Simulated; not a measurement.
# C4H7FO at 11 levels of theory: results, times and hardware

C4H7FO (SMILES CC(C)(F)C=O) has 13 atoms, and is taken here as neutral and with spin multiplicity 1. A run at the CCSD(T)/def2-TZVPP level (284 basis functions) took 4.9 min, on 4 threads of a virtual AMD Turin. Every run below took under ten minutes.

Neighbour distances: C–F 1.39 Å, C–O 1.20 Å, C–C 1.51 to 1.52 Å, C–H 1.09 to 1.11 Å. Single points, run with an electronic-structure code. Each one ran with 4 threads of a virtual AMD Turin.

| Method | Basis | Energy (hartree) | Correlation energy (hartree) | HOMO–LUMO gap (eV) | Dipole (D) | Wall time | Notes |
| --- | --- | --- | --- | --- | --- | --- | --- |
| BLYP-D4 | def2-TZVPP (284 functions) | −331.75553 | – | 3.83 | – | 2.5 s |  |
| revPBE-D4 | def2-TZVPP (284 functions) | −331.75933 | – | 3.82 | – | 2.5 s |  |
| B97M-V | def2-TZVPP (284 functions) | −331.78180 | – | 4.59 | – | 7.5 s |  |
| r²SCAN-D4 | def2-TZVPP (284 functions) | −331.66332 | – | 4.30 | 1.42 | 3.9 s | also forces |
| HSE06-D4 | def2-TZVPP (284 functions) | −331.45709 | – | 5.75 | – | 4.2 s |  |
| PBE0-D4 | def2-TZVPP (284 functions) | −331.47453 | – | 6.55 | – | 3.3 s |  |
| r²SCANh-D4 | def2-TZVPP (284 functions) | −331.64637 | – | 5.34 | – | 4.5 s |  |
| B2PLYP | def2-TZVPP (284 functions) | −331.58850 | – | – | – | 6.0 s | 6 frozen orbitals |
| MP2 | def2-QZVPP (552 functions) | −331.23155 | −1.23642 | – | – | 28 s | 6 frozen orbitals |
| RPA@PBE | def2-TZVPP (284 functions) | −331.74646 | −1.83205 | – | – | 5.5 s | 6 frozen orbitals |
| CCSD(T) | def2-TZVPP (284 functions) | −331.21391 | −1.23352 | – | – | 4.9 min | 6 frozen orbitals |

On like hardware and at like settings, B2PLYP/def2-TZVPP took about 2.4 times as long as BLYP-D4/def2-TZVPP, RPA@PBE/def2-TZVPP about 2.2 times and CCSD(T)/def2-TZVPP about 120 times. No ratio to BLYP-D4/def2-TZVPP is drawn for r²SCAN-D4/def2-TZVPP or MP2/def2-QZVPP, since the runs differ in settings.

Each time is the wall time of a single run on a shared host, where other jobs can slow it. The program was a development build of December 2026, and later builds may differ in speed. Unless noted, its times include a search for a lower state from other starts. The results hold for the settings shown, and need not be converged.
